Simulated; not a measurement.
Timings for CuSiNHO: r²SCAN, CCSD(T) and more

CuSiNHO (SMILES [O][Si]1=[NH+][Cu-]1) has 5 atoms, and is taken here as neutral and with spin multiplicity 2. A run at the CCSD(T)/def2-SVP level (82 basis functions) finished in 1.7 min, on 1 thread of an AMD EPYC (Zen 3). Every run below took under five minutes.

Neighbour distances include: Cu–Si 2.34 Å, Cu–N 1.91 Å, Si–O 1.54 Å, Si–N 1.67 Å. Single points, computed with an electronic-structure code. Settings: unrestricted. Each run used 1 thread of an AMD EPYC (Zen 3).

Method   Basis                       Energy (hartree)  Correlation energy (hartree)  Dipole (D)  Wall time  Notes
PBE0     def2-TZVPD (177 functions)  −2060.14687       –                             6.50        37 s       also forces
MP2      def2-TZVPP (182 functions)  −2059.22020       −1.41451                      –           2.1 min    12 frozen orbitals
CCSD(T)  def2-SVP (82 functions)     −2058.12309       −0.83050                      –           1.7 min    12 frozen orbitals

No ratio to PBE0/def2-TZVPD is drawn for MP2/def2-TZVPP or CCSD(T)/def2-SVP, since the runs differ in settings.

Another geometry was used too. Neighbour distances include: Cu–Si 2.29 Å, Cu–N 1.89 Å, Si–O 1.52 Å, Si–N 1.69 Å. Single point, run with an electronic-structure code. Settings: def2-SVP (82 functions); unrestricted; no search from other starts. r²SCAN-D4 took 13 s on 1 thread of an AMD EPYC (Zen 3). Result: energy −2060.03946 hartree.

The CCSD(T)/def2-SVP run was launched with:
    dft run input.yaml --threads 1 --pin off --max-ram 2610MiB --events-out events.jsonl --progress --plain --runs-dir runs

Each time is the wall time of a single run on a shared host, where other jobs can slow it. The program was a development build of December 2026, and later builds may differ in speed. Unless noted, its times include a search for a lower state from other starts. Results belong to these settings; their convergence is not shown here.
